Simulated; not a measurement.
# How long does CCSD(T) take for Be8?

Be8 has 8 atoms, and is taken here as neutral and with spin multiplicity 1. A run at the CCSD(T)/def2-TZVPP level (152 basis functions) needed 14 s, on 4 threads of an Intel Xeon 6975P-C (Granite Rapids), building on an earlier run. Every run below took under a minute.

Neighbour distances: Be–Be 2.00 to 2.37 Å. Single points, run with an electronic-structure code. Settings: no search from other starts; started from an earlier run. Each one ran with 4 threads of an Intel Xeon 6975P-C (Granite Rapids).

| Method | Basis | Energy (hartree) | Correlation energy (hartree) | HOMO–LUMO gap (eV) | Wall time | Notes |
| --- | --- | --- | --- | --- | --- | --- |
| PBE | def2-TZVP (152 functions) | −117.54993 | – | 0.44 | 0.90 s | also forces |
| r²SCAN | def2-TZVP (152 functions) | −117.71054 | – | 0.55 | 1.4 s |  |
| HF | def2-TZVP (152 functions) | −116.80927 | – | 5.48 | 0.80 s |  |
| HSE06 | def2-TZVP (152 functions) | −117.56893 | – | 0.98 | 1.1 s |  |
| PBE0 | def2-TZVP (152 functions) | −117.57998 | – | 1.70 | 0.95 s |  |
| ωB97M-V | def2-TZVP (152 functions) | −117.67777 | – | 5.02 | 7.5 s |  |
| MP2 | def2-TZVP (152 functions) | −117.43459 | −0.62532 | – | 0.95 s | no frozen orbitals |
| RPA@PBE | def2-TZVP (152 functions) | −117.92745 | −1.16049 | – | 2.5 s | no frozen orbitals |
| CCSD(T) | def2-TZVPP (152 functions) | −117.52371 | −0.71444 | – | 14 s | no frozen orbitals |

No ratio to PBE/def2-TZVP is drawn for the higher levels, since the runs differ in settings. The T1 diagnostic reaches 0.072, so coupled cluster is less dependable here than usual.

The CCSD(T)/def2-TZVPP run was launched with `dft run in.yaml --threads 4 --pin off --events-out ev --progress --plain --max-ram 3916MiB`.

Times are wall-clock times, each measured once on a shared host, where other jobs can slow it. The program was a development build of December 2026, and later builds may differ in speed. The results hold for the settings shown, and need not be converged.
